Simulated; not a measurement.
# How long does r²SCAN take for AlGeH2BrF2?

AlGeH2BrF2 (SMILES [F][AlH2-][Ge+]([F])[Br]) has 7 atoms, and is taken here as neutral and with spin multiplicity 1. A run at the r²SCAN-D4/def2-SVP level (120 basis functions) finished in 2.4 s, on 2 threads of an Intel Xeon Platinum 8259CL (Cascade Lake). Every run below took under ten seconds.

Neighbour distances include: Ge–Br 2.33 Å, Al–Ge 2.78 Å, Ge–F 1.82 Å, Al–F 1.64 Å. Single points, computed with an electronic-structure code. Hardware for each run: 2 threads of an Intel Xeon Platinum 8259CL (Cascade Lake).

| Method | Basis | Energy (hartree) | HOMO–LUMO gap (eV) | Wall time | Notes |
| --- | --- | --- | --- | --- | --- |
| r²SCAN-D4 | def2-SVP (120 functions) | −5093.66874 | 3.15 | 2.4 s | no search from other starts |
| HF | STO-3G (57 functions) | −5032.71689 | – | 0.56 s |  |

No ratio is drawn from the two times, since the runs differ in settings.

The r²SCAN-D4/def2-SVP run was launched with `dft run input.yaml --threads 2 --pin off --max-ram 4350MiB --events-out events.jsonl --progress --plain --runs-dir runs`.

Times are wall-clock times, each measured once on a shared host, where other jobs can slow it. The times of the program are those of a development build of December 2026. Unless noted, its times include a search for a lower state from other starts. Results belong to these settings; their convergence is not shown here.
